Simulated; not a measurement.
# SrPtP at 4 levels of theory: results, times and hardware

The system is a crystal of composition SrPtP. A run at the HSE06 level (3 atoms, 6×6×4 k mesh) needed 22 s, on 4 threads of an Arm Neoverse V1. Every run below took under five minutes.

Starting cell: 3 atoms, space group P-6m2, edges of 4.105, 4.105 and 4.523 Å, angles of 90°, 90° and 120°, 22.00 Å³ per atom. Relaxations of cell and atoms, computed with an electronic-structure code. Settings: no spin polarisation.

| Method | Basis | k mesh | Relaxed volume (Å³/atom) | Gap (eV) | Wall time | Hardware |
| --- | --- | --- | --- | --- | --- | --- |
| PBE | PAW, 420 eV | 15×15×10 | 22.36 | none | 99 s | 1 thread, Intel Xeon Platinum 8259CL (Cascade Lake) |
| PBEsol | PAW, 420 eV | 12×12×10 | 21.48 | none | 87 s | 1 thread, Arm Neoverse V1 |
| r²SCAN | PAW, 500 eV | 15×15×10 | 21.99 | none | 3.4 min | 1 thread, Arm Neoverse V1 |

No ratio to PBE is drawn for r²SCAN, since the runs differ in hardware and settings.

Another cell: 3 atoms, space group P-6m2, edges of 4.120, 4.120 and 4.490 Å, angles of 90°, 90° and 120°, 22.00 Å³ per atom. Single points with forces, stress and populations, run with an electronic-structure code. Settings: plane waves to 420 eV with PAW; a 6×6×4 k mesh; no spin polarisation. Each one ran with 4 threads of an Arm Neoverse V1.

| Method | Gap (eV) | Pressure (GPa) | Wall time | Notes |
| --- | --- | --- | --- | --- |
| PBE | none | 1.3 | 1.3 s | also fields on a grid |
| HSE06 | none | −0.9 | 22 s | also DOS |

No cost ratio is given, since the runs differ in settings.

The HSE06 run was launched with `dft run input.yaml --threads 4 --pin off --max-ram 8192MiB --backend cpu --events-out ev --progress --plain --runs-dir out`.

Times are wall-clock times, each measured once on a shared host, where other jobs can slow it. The program was a development build of December 2026, and later builds may differ in speed. Results belong to these settings; their convergence is not shown here.
